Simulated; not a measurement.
# What PBE and r²SCAN cost for CrMnSb

The system is a crystal of composition CrMnSb. A run at the r²SCAN level (6 atoms, 12×12×6 k mesh) took 18 s, on 1 thread of an AMD EPYC 9R45 (Zen 5). Every run below took under a minute.

Cell: 6 atoms, space group P6_3/mmc, edges of 4.545, 4.545 and 5.538 Å, angles of 90°, 90° and 120°, 16.51 Å³ per atom. Single points with forces and stress, computed with an electronic-structure code. Settings: a 12×12×6 k mesh; no spin polarisation. Hardware for each run: 1 thread of an AMD EPYC 9R45 (Zen 5).

| Method | Basis | Gap (eV) | Pressure (GPa) | Wall time |
| --- | --- | --- | --- | --- |
| PBE | PAW, 420 eV | none | −15.1 | 6.8 s |
| r²SCAN | PAW, 500 eV | none | −18.9 | 18 s |

No ratio is drawn from the two times, since the runs differ in settings.

The r²SCAN run was launched with `dft run input.yaml --threads 1 --pin off --max-ram 2560MiB --backend cpu --events-out ev --progress --plain --runs-dir out`.

Each time is the wall time of a single run on a host shared with other jobs, which makes it rough. The program was a development build of December 2026, and later builds may differ in speed. The results hold for the settings shown, and need not be converged.
